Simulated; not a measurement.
# The cost of calculations on CGeN

CGeN has 3 atoms, and is taken here with a charge of +1 and with spin multiplicity 1. A run at the CCSDT(Q)/cc-pVTZ level (103 basis functions) finished in 12 s, on one NVIDIA H100 GPU and 2 threads of an AMD EPYC 7R13 (Zen 3). Every run below took under a minute.

Neighbour distances: Ge–C 1.95 Å, C–N 1.16 Å. Single points, computed with an electronic-structure code.

| Method | Basis | Energy (hartree) | Correlation energy (hartree) | Wall time | Hardware | Notes |
| --- | --- | --- | --- | --- | --- | --- |
| PBE | cc-pVDZ (55 functions) | −2169.04599 | – | 1.6 s | 1 thread, Arm Neoverse V2 | unrestricted |
| B97M-V | cc-pVDZ (55 functions) | −2169.06719 | – | 4.9 s | 1 thread, Arm Neoverse V2 | unrestricted |
| r²SCAN | cc-pVDZ (55 functions) | −2169.39155 | – | 3.6 s | 1 thread, Arm Neoverse V2 | unrestricted |
| HF | cc-pVDZ (55 functions) | −2167.32843 | – | 4.2 s | 1 thread, Arm Neoverse V2 | unrestricted |
| B3LYP | cc-pVDZ (55 functions) | −2169.51200 | – | 2.0 s | 1 thread, Arm Neoverse V2 | unrestricted |
| PBE0 | cc-pVDZ (55 functions) | −2169.08910 | – | 1.8 s | 1 thread, Arm Neoverse V2 | unrestricted |
| ωB97M-V | cc-pVDZ (55 functions) | −2169.33466 | – | 8.5 s | 1 thread, Arm Neoverse V2 | unrestricted |
| B2PLYP | cc-pVDZ (55 functions) | −2168.97338 | – | 4.0 s | 1 thread, Arm Neoverse V2 | 16 frozen orbitals; unrestricted |
| MP2 | 6-31G (47 functions) | −2167.20732 | −0.22860 | 1.7 s | 1 thread, Arm Neoverse V2 | 16 frozen orbitals; unrestricted; also forces |
| RPA@PBE | cc-pVDZ (55 functions) | −2167.81093 | −0.51889 | 2.0 s | 1 thread, Arm Neoverse V2 | 16 frozen orbitals; unrestricted |
| CCSD(T) | cc-pVDZ (55 functions) | −2167.68769 | −0.35962 | 1.2 s | 1 thread, Arm Neoverse V2 | 16 frozen orbitals |
| CCSD(T) | def2-QZVPP (203 functions) | −2167.87745 | −0.44663 | 22 s | 1 thread, Arm Neoverse V1 | 16 frozen orbitals |
| CCSDT | cc-pVDZ (55 functions) | −2167.68800 | −0.35993 | 4.9 s | 1 thread, Arm Neoverse V2 | 16 frozen orbitals |
| CCSDT(Q) | cc-pVDZ (55 functions) | −2167.69017 | −0.36209 | 7.0 s | 1 thread, Arm Neoverse V2 | 16 frozen orbitals |
| CCSDT(Q) | cc-pVTZ (103 functions) | −2167.84992 | −0.42835 | 12 s | 1 × NVIDIA H100 + 2 threads, AMD EPYC 7R13 (Zen 3) | 16 frozen orbitals |

With matching settings and hardware, CCSDT(Q)/cc-pVDZ took about 6.0 times as long as CCSD(T)/cc-pVDZ. No ratio to CCSD(T)/cc-pVDZ is drawn for CCSDT(Q)/cc-pVTZ, since the runs differ in hardware and settings. CCSDT(Q)/cc-pVDZ lies 2.48 millihartree below CCSD(T)/cc-pVDZ.

The CCSDT(Q)/cc-pVTZ run was launched with `dft run in.yaml --threads 2 --pin off --events-out ev --progress --plain --max-ram 24576MiB --backend cuda --devices 0, --max-vram 18GiB`.

Each time is the wall time of a single run on a host shared with other jobs, which makes it rough. Other jobs may have used the GPU too. The times of the program are those of a development build of December 2026. Unless noted, its times include a search for a lower state from other starts. The results hold for the settings shown, and need not be converged.
